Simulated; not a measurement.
Timings for BNH2SF: HF and r²SCAN

BNH2SF (SMILES F[BH-]1[NH+]=[S]1) has 6 atoms, and is taken here as neutral and with spin multiplicity 2. A run at the r²SCAN-D4/def2-SVP level (70 basis functions) needed 3.3 s, on 1 thread of an Arm Neoverse V1. Every run below took under ten seconds.

Neighbour distances include: N–S 1.64 Å, B–S 2.01 Å, B–F 1.34 Å, B–N 1.47 Å. Single points, run with an electronic-structure code. Settings: unrestricted. Hardware for each run: 1 thread of an Arm Neoverse V1.

Method     Basis                    Energy (hartree)  Wall time  Notes
r²SCAN-D4  def2-SVP (70 functions)  −578.49071        3.3 s      no search from other starts
HF         STO-3G (26 functions)    −570.51745        0.24 s

No ratio is drawn from the two times, since the runs differ in settings.

The r²SCAN-D4/def2-SVP run was launched with:
    dft run input.yaml --threads 1 --pin off --max-ram 2610MiB --events-out events.jsonl --progress --plain --runs-dir runs

Each time is the wall time of a single run on a shared host, where other jobs can slow it. The times of the program are those of a development build of December 2026. Unless noted, its times include a search for a lower state from other starts. The results hold for the settings shown, and need not be converged.
